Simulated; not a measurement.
# The cost of calculations on CH4FSi

CH4FSi has 7 atoms, and is taken here with a charge of +1 and with spin multiplicity 1. A run at the B3LYP-D4/def2-TZVPP level (160 basis functions) took 12 s, on 2 threads of an Intel Xeon Platinum 8259CL (Cascade Lake). Every run below took under a minute.

Neighbour distances: F–H 0.94 Å, C–H 1.08 Å. No bond of normal length joins CH3, Si and HF, which come within 2.11 Å. Single points, run with an electronic-structure code. Settings: def2-TZVPP (160 functions). Each run used 2 threads of an Intel Xeon Platinum 8259CL (Cascade Lake).
- PBE-D4: 8.5 s; energy −429.12569 hartree
- r²SCAN-D4: 15 s; energy −429.31010 hartree
- B3LYP-D4: 12 s; energy −429.44482 hartree
- PBE0-D4: 9.0 s; energy −429.13059 hartree, HOMO–LUMO gap 0.89 eV
- ωB97M-V: 20 s; energy −429.30728 hartree

With matching settings and hardware, r²SCAN-D4 took about 1.8 times as long as PBE-D4, and ωB97M-V about 2.3 times.

The B3LYP-D4 run was launched with `dft run in.yaml --threads 2 --pin off --events-out ev --progress --plain --max-ram 4352MiB`.

Times are wall-clock times, each measured once on a shared host, where other jobs can slow it. The program was a development build of December 2026, and later builds may differ in speed. Unless noted, its times include a search for a lower state from other starts. The results hold for the settings shown, and need not be converged.
